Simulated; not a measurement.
Si20H30: results and run times by method

Si20H30 has 50 atoms, and is taken here as neutral and with spin multiplicity 1. A run at the RPA@PBE/def2-SVP level (510 basis functions) needed 21 s, on one NVIDIA H100 GPU and 2 threads of an AMD EPYC 7R13 (Zen 3), building on an earlier run.

Neighbour distances: Si–Si 2.34 to 2.36 Å, Si–H 1.51 Å. Single points, computed with an electronic-structure code. Settings: no search from other starts. Each run used one NVIDIA H100 GPU and 2 threads of an AMD EPYC 7R13 (Zen 3).

Method     Basis                     Energy (hartree)  Correlation energy (hartree)  HOMO–LUMO gap (eV)  Wall time  Notes
PBE-D4     def2-SVP (510 functions)  −5803.36233       –                             4.14                19 s       density fitting; started from an earlier run; also forces
r²SCAN-D4  def2-SVP (510 functions)  −5805.81136       –                             4.46                22 s       density fitting; started from an earlier run; also forces
HF         6-31G (320 functions)     −5795.18321       –                             10.92               13 s
B3LYP-D4   6-31G (320 functions)     −5807.81175       –                             5.95                13 s
PBE0-D4    def2-SVP (510 functions)  −5803.96284       –                             5.76                19 s       density fitting; started from an earlier run
MP2        def2-SVP (510 functions)  −5796.36532       −1.97808                      –                   16 s       100 frozen orbitals; started from an earlier run
RPA@PBE    def2-SVP (510 functions)  −5797.91324       −3.76226                      –                   21 s       100 frozen orbitals; started from an earlier run

No ratio to PBE-D4/def2-SVP is drawn for the higher levels, because of different settings or a start from an earlier run.

The RPA@PBE/def2-SVP run was launched with:
    dft run in.yaml --threads 2 --pin off --events-out ev --progress --plain --max-ram 32768MiB --backend cuda --devices 0, --max-vram 18GiB

Each time is the wall time of a single run on a shared host, where other jobs can slow it. Other jobs may have used the GPU too. The times of the program are those of a development build of December 2026. The results hold for the settings shown, and need not be converged.
